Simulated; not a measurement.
# MgSi11HO24 at 3 levels of theory: results, times and hardware

The system is a supercell of composition MgSi11HO24. A run at the HSE06 level (37 atoms, 1×1×1 shifted k mesh) finished in 2.5 min, on 8 threads of an Arm Neoverse V1, building on an earlier run.

Cell: 37 atoms, edges of 7.454, 7.454 and 10.042 Å, angles of 70.3°, 70.3° and 71.4°, 13.00 Å³ per atom. Single points with forces, run with an electronic-structure code. Settings: a 1×1×1 shifted k mesh; spin-polarised; total moment held. Hardware for each run: 8 threads of an Arm Neoverse V1.
- PBE (plane waves to 550 eV with PAW (an earlier set)): 13 s; gap 0.20 eV, largest force 0.046 eV/Å, net moment 1.00 μB
- r²SCAN (plane waves to 500 eV with PAW (an earlier set)): 19 s; gap 0.26 eV, largest force 0.431 eV/Å, net moment 1.00 μB
- HSE06 (plane waves to 420 eV with PAW (an earlier set); started from an earlier run; also populations, field gradients and analysis of states): 2.5 min; gap 0.75 eV, largest force 0.737 eV/Å, net moment 1.00 μB

No ratio to PBE is drawn for r²SCAN or HSE06, since the runs differ in settings. At one k point in this cell, the results of HSE06 may be off.

The HSE06 run was launched with `dft run input.yaml --threads 8 --pin off --max-ram 19783MiB --backend cpu --events-out ev --progress --plain --runs-dir out`.

Times are wall-clock times, each measured once on a host shared with other jobs, which makes it rough. The times of the program are those of a development build of December 2026. With spin, its times can include a search for a lower state. Gaps lie between the cell's highest filled and lowest empty level on the k mesh. The 1×1×1 mesh is coarse, and a denser one would cost more. Results belong to these settings; their convergence is not shown here.
